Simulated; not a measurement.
# The cost of calculations on C5H6ClF3

C5H6ClF3 (SMILES FC(F)(F)CC1(Cl)CC1) has 15 atoms, and is taken here as neutral and with spin multiplicity 1. A run at the r²SCAN-D4/def2-SVP level (160 basis functions) took 2.9 s, on 4 threads of an Arm Neoverse V1. Every run below took under ten seconds.

Neighbour distances: C–Cl 1.77 Å, C–F 1.33 to 1.35 Å, C–C 1.50 to 1.52 Å, C–H 1.08 to 1.09 Å. Single points, computed with an electronic-structure code. Each one ran with 4 threads of an Arm Neoverse V1.
- r²SCAN-D4 (def2-SVP, 160 functions; no search from other starts): 2.9 s; energy −953.07988 hartree
- HF (STO-3G, 55 functions): 0.28 s; energy −939.20465 hartree

No cost ratio is given, since the runs differ in settings.

The r²SCAN-D4/def2-SVP run was launched with `dft run input.yaml --threads 4 --pin off --max-ram 7830MiB --events-out events.jsonl --progress --plain --runs-dir runs`.

Each time is the wall time of a single run on a host shared with other jobs, which makes it rough. The program was a development build of December 2026, and later builds may differ in speed. Unless noted, its times include a search for a lower state from other starts. Results belong to these settings; their convergence is not shown here.
